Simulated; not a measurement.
# Timings for C2H5AlGa: HF and r²SCAN

C2H5AlGa has 9 atoms, and is taken here as neutral and with spin multiplicity 2. A run at the r²SCAN-D4/def2-SVP level (103 basis functions) took 3.3 s, on 2 threads of an Intel Xeon Platinum 8488C (Sapphire Rapids).

Neighbour distances include: Ga–Al 2.77 Å, Ga–C 2.36 Å, Al–C 2.07 Å, C–C 1.22 Å. No bond of normal length joins C2H4AlGa and H, which come within 1.75 Å. Single points, run with an electronic-structure code. Settings: unrestricted. Each run used 2 threads of an Intel Xeon Platinum 8488C (Sapphire Rapids).
- r²SCAN-D4 (def2-SVP, 103 functions; no search from other starts): 3.3 s; energy −2245.88054 hartree
- HF (STO-3G, 42 functions): 6.0 s; energy −2217.48005 hartree

No ratio is drawn from the two times, since the runs differ in settings. ⟨S²⟩ of the unrestricted determinant reaches 0.91, against 0.75 for a pure spin state.

The r²SCAN-D4/def2-SVP run was launched with `dft run input.yaml --threads 2 --pin off --max-ram 4350MiB --events-out events.jsonl --progress --plain --runs-dir runs`.

Each time is the wall time of a single run on a host shared with other jobs, which makes it rough. The program was a development build of December 2026, and later builds may differ in speed. Unless noted, its times include a search for a lower state from other starts. The results hold for the settings shown, and need not be converged.
